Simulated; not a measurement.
# How long does CCSD(T) take for CH5AlBF?

CH5AlBF (SMILES [BH2][AlH][CH2]F) has 9 atoms, and is taken here as neutral and with spin multiplicity 1. A run at the CCSD(T)/def2-TZVPP level (205 basis functions) needed 68 s, on 2 threads of an Arm Neoverse V2.

Neighbour distances include: Al–C 1.99 Å, Al–B 2.12 Å, C–F 1.40 Å, Al–H 1.59 Å. Single points, run with an electronic-structure code. Settings: def2-TZVPP (205 functions). Hardware for each run: 2 threads of an Arm Neoverse V2.

| Method | Energy (hartree) | Correlation energy (hartree) | HOMO–LUMO gap (eV) | Wall time | Notes |
| --- | --- | --- | --- | --- | --- |
| PBE-D4 | −407.89728 | – | – | 2.0 s |  |
| r²SCAN-D4 | −408.11584 | – | – | 4.3 s |  |
| B3LYP-D4 | −408.27680 | – | – | 2.8 s |  |
| PBE0-D4 | −407.93499 | – | 4.85 | 2.7 s |  |
| ωB97M-V | −408.14559 | – | – | 9.0 s |  |
| CCSD(T) | −407.48367 | −0.65848 | – | 68 s | 8 frozen orbitals |

At the same numerical settings on the same kind of machine, r²SCAN-D4 took about 2.1 times as long as PBE-D4, ωB97M-V about 4.4 times and CCSD(T) about 33 times.

The CCSD(T) run was launched with `dft run in.yaml --threads 2 --pin off --events-out ev --progress --plain --max-ram 4352MiB`.

Times are wall-clock times, each measured once on a shared host, where other jobs can slow it. The times of the program are those of a development build of December 2026. Unless noted, its times include a search for a lower state from other starts. Results belong to these settings; their convergence is not shown here.
